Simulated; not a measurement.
# How long does CCSD(T) take for PSe3?

PSe3 has 4 atoms, and is taken here as neutral and with spin multiplicity 2. A run at the CCSD(T)/def2-SVP level (114 basis functions) needed 8.5 s, on 4 threads of an Intel Xeon 6975P-C (Granite Rapids), building on an earlier run.

Neighbour distances: Se–Se 2.44 Å, P–Se 2.11 to 2.27 Å. Single points, computed with an electronic-structure code. Settings: unrestricted; no search from other starts; started from an earlier run. Each run used 4 threads of an Intel Xeon 6975P-C (Granite Rapids).

| Method | Basis | Energy (hartree) | Correlation energy (hartree) | Wall time | Notes |
| --- | --- | --- | --- | --- | --- |
| LDA | def2-TZVP (181 functions) | −7534.56897 | – | 1.6 s |  |
| revPBE-D4 | def2-TZVP (181 functions) | −7545.42696 | – | 1.8 s |  |
| r²SCAN-D4 | def2-TZVP (181 functions) | −7546.00575 | – | 4.7 s |  |
| HF | 6-31G (94 functions) | −7539.09246 | – | 1.5 s |  |
| B3LYP-D4 | 6-31G (94 functions) | −7544.98175 | – | 1.6 s |  |
| PBE0-D4 | def2-TZVP (181 functions) | −7545.08798 | – | 4.5 s |  |
| r²SCANh-D4 | def2-TZVP (181 functions) | −7545.99106 | – | 6.5 s |  |
| PBE-QIDH | def2-TZVP (181 functions) | −7544.03078 | – | 8.0 s | 32 frozen orbitals |
| MP2 | def2-TZVP (181 functions) | −7541.22439 | −0.92432 | 5.5 s | 32 frozen orbitals |
| RPA@PBE | def2-TZVP (181 functions) | −7541.62327 | −1.40294 | 3.3 s | 32 frozen orbitals |
| CCSD(T) | def2-SVP (114 functions) | −7540.10671 | −0.83028 | 8.5 s | 32 frozen orbitals |

No ratio to LDA/def2-TZVP is drawn for the higher levels, because of different settings or a start from an earlier run.

The CCSD(T)/def2-SVP run was launched with `dft run in.yaml --threads 4 --pin off --events-out ev --progress --plain --max-ram 8704MiB`.

Times are wall-clock times, each measured once on a shared host, where other jobs can slow it. The program was a development build of December 2026, and later builds may differ in speed. Results belong to these settings; their convergence is not shown here.
